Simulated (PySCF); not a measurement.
# The cost of calculations on C3H7BO3

C3H7BO3 (SMILES OB(O)C1CCO1) has 14 atoms, and is taken here as neutral and with spin multiplicity 1. An NMR calculation at the PBE0/pcSseg-1 level (154 basis functions) needed 12 s in PySCF, on 1 thread of an Arm Neoverse V2.

Neighbour distances include: C–O 1.43 to 1.46 Å, B–O 1.34 to 1.35 Å, C–C 1.53 to 1.54 Å, B–C 1.61 Å. NMR calculations, computed with PySCF 2.14.0 (with in-house routines). Settings: density fitting. Each one ran with 1 thread of an Arm Neoverse V2.

| Method | Basis | Mean C shielding (ppm) | Mean H shielding (ppm) | HOMO–LUMO gap (eV) | Wall time | Notes |
| --- | --- | --- | --- | --- | --- | --- |
| PBE0 | pcSseg-1 (154 functions) | 129.0 | 27.41 | 8.06 | 12 s |  |
| WP04 | def2-SVP (133 functions) | 132.4 | 28.19 | 7.48 | 9.9 s |  |
| X3LYP | pcSseg-1 (154 functions) | 122.4 | 27.49 | 7.63 | 17 s | also field gradients and fields on a grid |

No ratio to PBE0/pcSseg-1 is drawn for WP04/def2-SVP or X3LYP/pcSseg-1, since the runs differ in settings.

Each time is the wall time of a single run on a shared host, where other jobs can slow it. The results hold for the settings shown, and need not be converged.
